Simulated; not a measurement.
# Timings for Sn23Se24: PBE, HSE06 and more

The system is a supercell of composition Sn23Se24 with a charge of −1 per cell. A run at the HSE06 level (47 atoms, 1×1×1 shifted k mesh) finished in 48 s, on one NVIDIA H100 GPU and 2 threads of an AMD EPYC 7R13 (Zen 3). Every run below took under a minute.

Cell: 47 atoms, edges of 11.812, 12.624 and 9.117 Å, angles of 90°, 28.93 Å³ per atom. Single points with forces, computed with an electronic-structure code. Settings: spin-polarised; total moment held. Hardware for each run: one NVIDIA H100 GPU and 2 threads of an AMD EPYC 7R13 (Zen 3).

| Method | Basis | k mesh | Gap (eV) | Largest force (eV/Å) | Net moment (μB) | Wall time |
| --- | --- | --- | --- | --- | --- | --- |
| PBE | PAW (an earlier set), 420 eV | 2×2×2 shifted | 0.04 | 0.121 | 1.00 | 7.5 s |
| r²SCAN | PAW (an earlier set), 500 eV | 1×1×1 shifted | 0.13 | 0.250 | 1.00 | 3.9 s |
| HSE06 | PAW (an earlier set), 420 eV | 1×1×1 shifted | – | 0.270 | – | 48 s |

No ratio to PBE is drawn for r²SCAN or HSE06, since the runs differ in settings. At one k point in this cell, the results of HSE06 may be off.

Each time is the wall time of a single run on a host shared with other jobs, which makes it rough. Other jobs may have used the GPU too. The program was a development build of December 2026, and later builds may differ in speed. With spin, its times can include a search for a lower state. Gaps lie between the cell's highest filled and lowest empty level on the k mesh. The results hold for the settings shown, and need not be converged.
